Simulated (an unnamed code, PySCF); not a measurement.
# The cost of calculations on C7H6FS

C7H6FS (SMILES C=Cc1cccc(F)[s+]1) has 15 atoms, and is taken here with a charge of +1 and with spin multiplicity 1. A run at the CCSD(T)/def2-SVP level (160 basis functions) finished in 64 s in the unnamed code, on 4 threads of an Arm Neoverse V1.

Neighbour distances: C–S 1.72 to 1.74 Å, C–F 1.31 Å, C–C 1.35 to 1.46 Å, C–H 1.09 Å. Single points, computed with the unnamed code. Each one ran with 4 threads of an Arm Neoverse V1.
- MP2 (def2-TZVPP, 374 functions; 13 frozen orbitals): 15 s; energy −766.90253 hartree, correlation energy −1.49844 hartree
- CCSD(T) (def2-SVP, 160 functions; 13 frozen orbitals): 64 s; energy −766.15681 hartree, correlation energy −1.31800 hartree

No ratio is drawn from the two times, since the runs differ in settings.

Another geometry was used too. Neighbour distances: C–S 1.72 to 1.73 Å, C–F 1.31 Å, C–C 1.34 to 1.44 Å, C–H 1.08 Å. NMR calculation with field gradients and a triplet excitation, computed with PySCF 2.14.0 (with in-house routines). Settings: pcSseg-1 (190 functions); density fitting; PBE0. Result: mean C shielding 32.3 ppm, mean H shielding 23.51 ppm, HOMO–LUMO gap 4.25 eV.

Neighbour distances: C–S 1.72 to 1.73 Å, C–F 1.31 Å, C–C 1.34 to 1.44 Å, C–H 1.08 Å. Single point, computed with the unnamed code. Settings: def2-SVP (160 functions); no search from other starts. r²SCAN-D4 took 2.5 s on 4 threads of an Arm Neoverse V1. Result: energy −767.46366 hartree.

The CCSD(T)/def2-SVP run was launched with `dft run input.yaml --threads 4 --pin off --max-ram 7830MiB --events-out events.jsonl --progress --plain --runs-dir runs`.

Each time is the wall time of a single run on a host shared with other jobs, which makes it rough. The times of the unnamed code are those of a development build of December 2026. Unless noted, its times include a search for a lower state from other starts. Results belong to these settings; their convergence is not shown here.
